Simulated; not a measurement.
# C5H4F6O2Ti: results and run times by method

C5H4F6O2Ti has 18 atoms, and is taken here with a charge of −1 and with spin multiplicity 2. A run at the RPA@PBE/cc-pVDZ level (245 basis functions) needed 22 s, on 11 threads of an AMD EPYC 7R13 (Zen 3). Every run below took under five minutes.

Neighbour distances include: Ti–F 1.75 to 1.76 Å, Ti–O 1.95 to 2.05 Å, C–F 1.33 Å, C–O 1.25 to 1.28 Å. Single points, run with an electronic-structure code.

| Method | Basis | Energy (hartree) | Correlation energy (hartree) | Wall time | Hardware | Notes |
| --- | --- | --- | --- | --- | --- | --- |
| LC-ωPBE | def2-mTZVP (302 functions) | −1791.88369 | – | 6.0 s | 1 × NVIDIA H100 + 11 threads, AMD EPYC 7R13 (Zen 3) | restricted open-shell; also forces |
| B2GP-PLYP | 6-31G* (224 functions) | −1790.87821 | – | 73 s | 11 threads, AMD EPYC 7R13 (Zen 3) | 18 frozen orbitals; unrestricted; also forces |
| RPA@PBE | cc-pVDZ (245 functions) | −1790.04179 | −3.44494 | 22 s | 11 threads, AMD EPYC 7R13 (Zen 3) | 22 frozen orbitals; unrestricted |

No ratio to LC-ωPBE/def2-mTZVP is drawn for B2GP-PLYP/6-31G* or RPA@PBE/cc-pVDZ, since the runs differ in hardware and settings.

The RPA@PBE/cc-pVDZ run was launched with `dft run in.yaml --threads 11 --pin off --events-out ev --progress --plain --max-ram 120832MiB --backend cpu`.

Each time is the wall time of a single run on a host shared with other jobs, which makes it rough. The times of the program are those of a development build of December 2026. Unless noted, its times include a search for a lower state from other starts. The results hold for the settings shown, and need not be converged.
